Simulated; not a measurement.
# The cost of calculations on InSn7O16

The system is a supercell of composition InSn7O16. A run at the HSE06 level (24 atoms, 1×1×1 shifted k mesh) took 25 s, on one NVIDIA H100 GPU and 2 threads of an AMD EPYC 7R13 (Zen 3), building on an earlier run.

Cell: 24 atoms, edges of 6.827, 6.827 and 6.476 Å, angles of 90°, 12.58 Å³ per atom. Single points with forces, computed with an electronic-structure code. Settings: a 1×1×1 shifted k mesh; spin-polarised; total moment held. Hardware for each run: one NVIDIA H100 GPU and 2 threads of an AMD EPYC 7R13 (Zen 3).

| Method | Basis | Gap (eV) | Largest force (eV/Å) | Net moment (μB) | Wall time | Notes |
| --- | --- | --- | --- | --- | --- | --- |
| LDA | PAW (an earlier set), 420 eV | 0.18 | 0.163 | 1.00 | 6.5 s |  |
| PBE | PAW (an earlier set), 550 eV | 0.22 | 0.023 | 1.00 | 7.5 s |  |
| r²SCAN | PAW (an earlier set), 500 eV | 0.31 | 0.163 | 1.00 | 3.9 s |  |
| HSE06 | PAW (an earlier set), 420 eV | 0.79 | 0.223 | 1.00 | 25 s | started from an earlier run; also populations, field gradients and analysis of states |

No ratio to PBE is drawn for r²SCAN or HSE06, since the runs differ in settings. The gap is 0.61 eV wider with HSE06 than with LDA. At one k point in this cell, the results of HSE06 may be off.

Times are wall-clock times, each measured once on a shared host, where other jobs can slow it. Other jobs may have used the GPU too. The program was a development build of December 2026, and later builds may differ in speed. With spin, its times can include a search for a lower state. Gaps lie between the cell's highest filled and lowest empty level on the k mesh. The 1×1×1 mesh is coarse, and a denser one would cost more. Results belong to these settings; their convergence is not shown here.
